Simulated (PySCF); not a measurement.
Timings for C6H14NO: ωB97X and PBE0

C6H14NO (SMILES CC(C)[N-]C(C)(C)O) has 22 atoms, and is taken here with a charge of −1 and with spin multiplicity 1. An NMR calculation at the PBE0/pcSseg-1 level (206 basis functions) took 33 s in PySCF, on 1 thread of an Intel Xeon Platinum 8488C (Sapphire Rapids). Every run below took under a minute.

Neighbour distances include: C–O 1.50 Å, C–N 1.39 to 1.42 Å, C–C 1.53 to 1.55 Å, O–H 0.97 Å. NMR calculation, run with PySCF 2.14.0 (with in-house routines). Settings: pcSseg-1 (206 functions); density fitting. PBE0 took 33 s on 1 thread of an Intel Xeon Platinum 8488C (Sapphire Rapids). Result: mean C shielding 138.7 ppm, mean H shielding 30.29 ppm, HOMO–LUMO gap 5.10 eV.

The geometry is the same as above. Single point, run with PySCF 2.14.0 (with in-house routines). Settings: ma-def2-SVP (214 functions); density fitting; continuum solvent, acetonitrile. ωB97X-D3(BJ) took 21 s on 1 thread of an Intel Xeon Platinum 8488C (Sapphire Rapids). Result: energy −367.04556 hartree, HOMO–LUMO gap 8.53 eV.

Each time is the wall time of a single run on a host shared with other jobs, which makes it rough. The results hold for the settings shown, and need not be converged.
